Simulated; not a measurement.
# The cost of calculations on Pd3P

The system is a crystal of composition Pd3P. A relaxation of cell and atoms at the r²SCAN level (16 atoms, 5×4×5 k mesh) finished in 2.9 min, on 6 threads of an Intel Xeon Platinum 8259CL (Cascade Lake). Every run below took under five minutes.

Starting cell: 16 atoms, space group Pnma, edges of 5.971, 7.445 and 5.166 Å, angles of 90°, 14.35 Å³ per atom. Relaxations of cell and atoms, run with an electronic-structure code. Settings: no spin polarisation.

| Method | Basis | k mesh | Relaxed volume (Å³/atom) | Gap (eV) | Wall time | Hardware |
| --- | --- | --- | --- | --- | --- | --- |
| PBE | PAW, 420 eV | 4×4×4 | 14.95 | none | 45 s | 4 threads, Intel Xeon 6975P-C (Granite Rapids) |
| r²SCAN | PAW (an earlier set), 500 eV | 5×4×5 | 14.68 | none | 2.9 min | 6 threads, Intel Xeon Platinum 8259CL (Cascade Lake) |

No cost ratio is given, since the runs differ in hardware and settings.

The r²SCAN run was launched with `dft run input.yaml --threads 6 --pin off --max-ram 14336MiB --backend cpu --events-out ev --progress --plain --runs-dir out`.

Times are wall-clock times, each measured once on a host shared with other jobs, which makes it rough. The program was a development build of December 2026, and later builds may differ in speed. The results hold for the settings shown, and need not be converged.
